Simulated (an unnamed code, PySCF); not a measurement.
# Timings for C4H5NOS: r²SCAN, CCSD(T) and more

C4H5NOS (SMILES COc1cscn1) has 12 atoms, and is taken here as neutral and with spin multiplicity 1. A run at the CCSD(T)/def2-SVP level (127 basis functions) needed 45 s in the unnamed code, on 2 threads of an Intel Xeon at 2.5 GHz (Skylake/Cascade Lake).

Neighbour distances include: C–S 1.73 Å, C–O 1.34 to 1.42 Å, C–N 1.30 to 1.37 Å, C–C 1.38 Å. Single points, computed with the unnamed code. Each run used 2 threads of an Intel Xeon at 2.5 GHz (Skylake/Cascade Lake).

| Method | Basis | Energy (hartree) | Correlation energy (hartree) | Wall time | Notes |
| --- | --- | --- | --- | --- | --- |
| MP2 | def2-TZVPP (298 functions) | −682.56489 | −1.25112 | 32 s | 11 frozen orbitals |
| CCSD(T) | def2-SVP (127 functions) | −681.93394 | −1.08837 | 45 s | 11 frozen orbitals |

No ratio is drawn from the two times, since the runs differ in settings.

Another geometry was used too. Neighbour distances include: C–S 1.72 to 1.73 Å, C–O 1.34 to 1.42 Å, C–N 1.29 to 1.36 Å, C–C 1.37 Å. NMR calculation with fields on a grid, run with PySCF 2.14.0 (with in-house routines). Settings: pcSseg-1 (151 functions); density fitting; PBE0. Result: mean C shielding 66.4 ppm, mean H shielding 26.35 ppm, HOMO–LUMO gap 5.64 eV.

Neighbour distances include: C–S 1.72 to 1.73 Å, C–O 1.34 to 1.42 Å, C–N 1.29 to 1.36 Å, C–C 1.37 Å. Single point, run with the unnamed code. Settings: def2-SVP (127 functions); no search from other starts. r²SCAN-D4 took 5.4 s on 2 threads of an Intel Xeon at 2.5 GHz (Skylake/Cascade Lake). Result: energy −683.06006 hartree, HOMO–LUMO gap 4.01 eV.

The CCSD(T)/def2-SVP run was launched with `dft run input.yaml --threads 2 --pin off --max-ram 5220MiB --events-out events.jsonl --progress --plain --runs-dir runs`.

Each time is the wall time of a single run on a host shared with other jobs, which makes it rough. The unnamed code was a development build of December 2026, and later builds may differ in speed. Unless noted, its times include a search for a lower state from other starts. The results hold for the settings shown, and need not be converged.
